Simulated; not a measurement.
# What PBE and MP2 cost for Cd13H34S13

Cd13H34S13 has 60 atoms, and is taken here as neutral and with spin multiplicity 1. A run at the MP2/def2-TZVP level (1205 basis functions) took 21 s, on one NVIDIA H100 GPU and 11 threads of an AMD EPYC 7R13 (Zen 3), building on an earlier run.

Neighbour distances include: Cd–Cd 3.15 to 3.22 Å, Cd–S 2.48 to 3.05 Å, Cd–H 1.68 to 1.96 Å, S–H 1.36 to 1.42 Å. No bond of normal length joins Cd13H28S12, H2S, H2 and H2, which come within 2.37 Å. Single points, computed with an electronic-structure code. Settings: def2-TZVP (1205 functions); no search from other starts; core potential; started from an earlier run. Hardware for each run: one NVIDIA H100 GPU and 11 threads of an AMD EPYC 7R13 (Zen 3).

| Method | Energy (hartree) | Correlation energy (hartree) | HOMO–LUMO gap (eV) | Dipole (D) | Wall time | Notes |
| --- | --- | --- | --- | --- | --- | --- |
| PBE-D4 | −7376.21104 | – | 3.32 | 2.01 | 7.5 s | density fitting; also forces |
| r²SCAN-D4 | −7378.81381 | – | 3.77 | – | 7.0 s | density fitting |
| PBE0-D4 | −7376.53303 | – | 5.13 | 2.02 | 13 s | density fitting; also forces |
| MP2 | −7366.46434 | −9.24467 | – | – | 21 s | 65 frozen orbitals |

No ratio to PBE-D4 is drawn for r²SCAN-D4, PBE0-D4 or MP2, because of different settings or a start from an earlier run.

The MP2 run was launched with `dft run in.yaml --threads 11 --pin off --events-out ev --progress --plain --max-ram 166912MiB --backend cuda --devices 0, --max-vram 75GiB`.

Each time is the wall time of a single run on a host shared with other jobs, which makes it rough. The times of the program are those of a development build of December 2026. Results belong to these settings; their convergence is not shown here.
